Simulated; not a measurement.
# What PBE and HSE06 cost for BSi52

The system is a supercell of composition BSi52 with a charge of +1 per cell. A run at the HSE06 level (53 atoms, 1×1×1 shifted k mesh) needed 27 s, on 8 threads of an AMD EPYC 9R45 (Zen 5), building on an earlier run. Every run below took under a minute.

Cell: 53 atoms, edges of 11.603 Å, angles of 60°, 20.84 Å³ per atom. Single points with forces, run with an electronic-structure code. Settings: no spin polarisation. Hardware for each run: 8 threads of an AMD EPYC 9R45 (Zen 5).

| Method | Basis | k mesh | Gap (eV) | Largest force (eV/Å) | Wall time | Notes |
| --- | --- | --- | --- | --- | --- | --- |
| PBE | PAW (an earlier set), 420 eV | 2×2×2 shifted | 0.29 | 0.005 | 4.9 s | started from an earlier run; also populations and analysis of states |
| r²SCAN | PAW (an earlier set), 500 eV | 2×2×2 shifted | 0.36 | 0.113 | 13 s |  |
| HSE06 | PAW (an earlier set), 420 eV | 1×1×1 shifted | – | 0.413 | 27 s | started from an earlier run; also populations and analysis of states |

No ratio to PBE is drawn for r²SCAN or HSE06, since the runs differ in settings. At one k point in this cell, the results of HSE06 may be off.

The HSE06 run was launched with `dft run input.yaml --threads 8 --pin off --max-ram 18841MiB --backend cpu --events-out ev --progress --plain --runs-dir out`.

Each time is the wall time of a single run on a host shared with other jobs, which makes it rough. The times of the program are those of a development build of December 2026. Gaps lie between the cell's highest filled and lowest empty level on the k mesh. The results hold for the settings shown, and need not be converged.
